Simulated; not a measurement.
Be4S4: results and run times by method

Be4S4 has 8 atoms, and is taken here with a charge of +1 and with spin multiplicity 2. A run at the CCSD(T)/def2-SVP level (108 basis functions) finished in 19 s, on 4 threads of an Intel Xeon Platinum 8488C (Sapphire Rapids), building on an earlier run. Every run below took under a minute.

Neighbour distances: Be–S 1.92 Å. Single points, computed with an electronic-structure code. Settings: unrestricted; no search from other starts. Each one ran with 4 threads of an Intel Xeon Platinum 8488C (Sapphire Rapids).

Method     Basis                      Energy (hartree)  Correlation energy (hartree)  Wall time  Notes
PBE-D4     def2-TZVP (224 functions)  −1651.06623       –                             3.4 s      started from an earlier run; also forces
revPBE-D4  def2-TZVP (224 functions)  −1651.58268       –                             3.6 s      started from an earlier run
B97M-V     def2-TZVP (224 functions)  −1651.54913       –                             11 s       started from an earlier run
r²SCAN-D4  def2-TZVP (224 functions)  −1651.72329       –                             6.5 s      started from an earlier run
HF         STO-3G (56 functions)      −1630.80844       –                             0.90 s
LC-ωPBE    def2-TZVP (224 functions)  −1651.26365       –                             17 s       started from an earlier run
PBE0-D4    def2-TZVP (224 functions)  −1651.20249       –                             7.0 s      started from an earlier run
MP2        def2-TZVP (224 functions)  −1649.67176       −0.87837                      6.0 s      20 frozen orbitals; started from an earlier run
CCSD(T)    def2-SVP (108 functions)   −1648.82869       −0.66678                      19 s       20 frozen orbitals; started from an earlier run

No ratio to PBE-D4/def2-TZVP is drawn for the higher levels, since the runs differ in settings. The T1 diagnostic reaches 0.071, so coupled cluster is less dependable here than usual.

The CCSD(T)/def2-SVP run was launched with:
    dft run in.yaml --threads 4 --pin off --events-out ev --progress --plain --max-ram 4787MiB

Each time is the wall time of a single run on a shared host, where other jobs can slow it. The times of the program are those of a development build of December 2026. Results belong to these settings; their convergence is not shown here.
